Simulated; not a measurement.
# What HF and r²SCAN cost for CH3LiS

CH3LiS has 6 atoms, and is taken here as neutral and with spin multiplicity 1. A run at the r²SCAN-D4/def2-SVP level (56 basis functions) needed 4.2 s, on 1 thread of an AMD EPYC (Zen 3).

Neighbour distances: C–S 1.52 Å, Li–S 2.58 Å, Li–C 2.08 Å, Li–H 1.41 Å. No bond of normal length joins CHLiS, H and H, which come within 0.81 Å. Single points, run with an electronic-structure code. Each run used 1 thread of an AMD EPYC (Zen 3).

| Method | Basis | Energy (hartree) | Wall time | Notes |
| --- | --- | --- | --- | --- |
| r²SCAN-D4 | def2-SVP (56 functions) | −445.22171 | 4.2 s | no search from other starts |
| HF | STO-3G (22 functions) | −439.49166 | 0.23 s |  |

No cost ratio is given, since the runs differ in settings.

The r²SCAN-D4/def2-SVP run was launched with `dft run input.yaml --threads 1 --pin off --max-ram 2610MiB --events-out events.jsonl --progress --plain --runs-dir runs`.

Times are wall-clock times, each measured once on a shared host, where other jobs can slow it. The program was a development build of December 2026, and later builds may differ in speed. Unless noted, its times include a search for a lower state from other starts. The results hold for the settings shown, and need not be converged.
